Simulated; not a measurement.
# What PBE and CCSD(T) cost for C3B

C3B has 4 atoms, and is taken here as neutral and with spin multiplicity 4, which need not be its ground state. A run at the CCSD(T)/def2-TZVPP level (124 basis functions) needed 6.0 s, on 4 threads of an Arm Neoverse V1, building on an earlier run. Every run below took under ten seconds.

Neighbour distances: C–C 1.29 to 1.31 Å, B–C 1.39 Å. Single points, computed with an electronic-structure code. Settings: unrestricted. Hardware for each run: 4 threads of an Arm Neoverse V1.

| Method | Basis | Energy (hartree) | Correlation energy (hartree) | Wall time | Notes |
| --- | --- | --- | --- | --- | --- |
| BLYP-D4 | def2-TZVP (124 functions) | −138.87231 | – | 0.85 s | no search from other starts; started from an earlier run |
| PBE-D4 | def2-TZVP (124 functions) | −138.71616 | – | 1.0 s | no search from other starts; started from an earlier run |
| r²SCAN-D4 | def2-TZVP (124 functions) | −138.82085 | – | 1.9 s | no search from other starts; started from an earlier run |
| HF | def2-TZVP (124 functions) | −138.07054 | – | 0.80 s | no search from other starts; started from an earlier run |
| B3LYP-D4 | 6-31G (36 functions) | −138.82386 | – | 0.40 s | no search from other starts |
| LC-ωPBE | def2-TZVP (124 functions) | −138.75215 | – | 1.1 s | no search from other starts; started from an earlier run |
| PBE0-D4 | def2-TZVP (124 functions) | −138.71715 | – | 1.7 s | started from an earlier run |
| B2PLYP | def2-TZVP (124 functions) | −138.76819 | – | 1.4 s | 4 frozen orbitals; no search from other starts; started from an earlier run |
| MP2 | def2-TZVP (124 functions) | −138.50000 | −0.42946 | 0.60 s | 4 frozen orbitals; no search from other starts; started from an earlier run |
| RPA@PBE | def2-TZVP (124 functions) | −138.79364 | −0.76722 | 1.2 s | 4 frozen orbitals; no search from other starts; started from an earlier run |
| CCSD(T) | def2-TZVPP (124 functions) | −138.55936 | −0.48882 | 6.0 s | 4 frozen orbitals; no search from other starts; started from an earlier run |

No ratio to PBE-D4/def2-TZVP is drawn for the higher levels, because of different settings or a start from an earlier run. ⟨S²⟩ of the unrestricted determinant reaches 3.97, against 3.75 for a pure spin state.

The CCSD(T)/def2-TZVPP run was launched with `dft run in.yaml --threads 4 --pin off --events-out ev --progress --plain --max-ram 3916MiB`.

Each time is the wall time of a single run on a host shared with other jobs, which makes it rough. The program was a development build of December 2026, and later builds may differ in speed. Unless noted, its times include a search for a lower state from other starts. The results hold for the settings shown, and need not be converged.
